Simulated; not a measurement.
C4H5NO2 at 4 levels of theory: results, times and hardware

C4H5NO2 (SMILES N#CCCOC=O) has 12 atoms, and is taken here as neutral and with spin multiplicity 1. A run at the CCSD(T)/def2-SVP level (123 basis functions) needed 22 s, on 2 threads of an Intel Xeon at 2.7 GHz. Every run below took under a minute.

Neighbour distances: C–O 1.20 to 1.42 Å, C–N 1.16 Å, C–C 1.46 to 1.52 Å, C–H 1.10 to 1.11 Å. Single points, run with an electronic-structure code. Hardware for each run: 2 threads of an Intel Xeon at 2.7 GHz.

Method   Basis                       Energy (hartree)  Correlation energy (hartree)  HOMO–LUMO gap (eV)  Dipole (D)  Wall time  Notes
PBE0     def2-SVPD (186 functions)   −359.96441        –                             8.30                3.25        6.3 s      also forces
MP2      def2-TZVPP (287 functions)  −359.98852        −1.28932                      –                   –           11 s       7 frozen orbitals
CCSD(T)  def2-SVP (123 functions)    −359.39734        −1.11872                      –                   –           22 s       7 frozen orbitals

No ratio to PBE0/def2-SVPD is drawn for MP2/def2-TZVPP or CCSD(T)/def2-SVP, since the runs differ in settings.

Another geometry was used too. Neighbour distances: C–O 1.20 to 1.43 Å, C–N 1.14 Å, C–C 1.44 to 1.53 Å, C–H 1.09 to 1.10 Å. Single point, computed with an electronic-structure code. Settings: def2-SVP (123 functions); no search from other starts. r²SCAN-D4 took 3.3 s on 2 threads of an Intel Xeon at 2.7 GHz. Result: energy −360.14825 hartree.

The CCSD(T)/def2-SVP run was launched with:
    dft run input.yaml --threads 2 --pin off --max-ram 4350MiB --events-out events.jsonl --progress --plain --runs-dir runs

Each time is the wall time of a single run on a host shared with other jobs, which makes it rough. The times of the program are those of a development build of December 2026. Unless noted, its times include a search for a lower state from other starts. The results hold for the settings shown, and need not be converged.
